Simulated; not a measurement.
The cost of calculations on GaAlH2O

GaAlH2O (SMILES [O]1[AlH][GaH]1) has 5 atoms, and is taken here as neutral and with spin multiplicity 1. A run at the r²SCAN-D4/def2-SVP level (74 basis functions) finished in 1.9 s, on 2 threads of an Intel Xeon at 2.5 GHz (Skylake/Cascade Lake). Every run below took under ten seconds.

Neighbour distances include: Ga–Al 2.52 Å, Ga–O 2.17 Å, Al–O 1.61 Å, Ga–H 1.75 Å. Single points, run with an electronic-structure code. Each run used 2 threads of an Intel Xeon at 2.5 GHz (Skylake/Cascade Lake).

Method     Basis                    Energy (hartree)  Wall time  Notes
r²SCAN-D4  def2-SVP (74 functions)  −2243.24486       1.9 s      no search from other starts
HF         STO-3G (34 functions)    −2214.79573       1.5 s

No ratio is drawn from the two times, since the runs differ in settings.

The r²SCAN-D4/def2-SVP run was launched with:
    dft run input.yaml --threads 2 --pin off --max-ram 4350MiB --events-out events.jsonl --progress --plain --runs-dir runs

Each time is the wall time of a single run on a shared host, where other jobs can slow it. The times of the program are those of a development build of December 2026. Unless noted, its times include a search for a lower state from other starts. The results hold for the settings shown, and need not be converged.
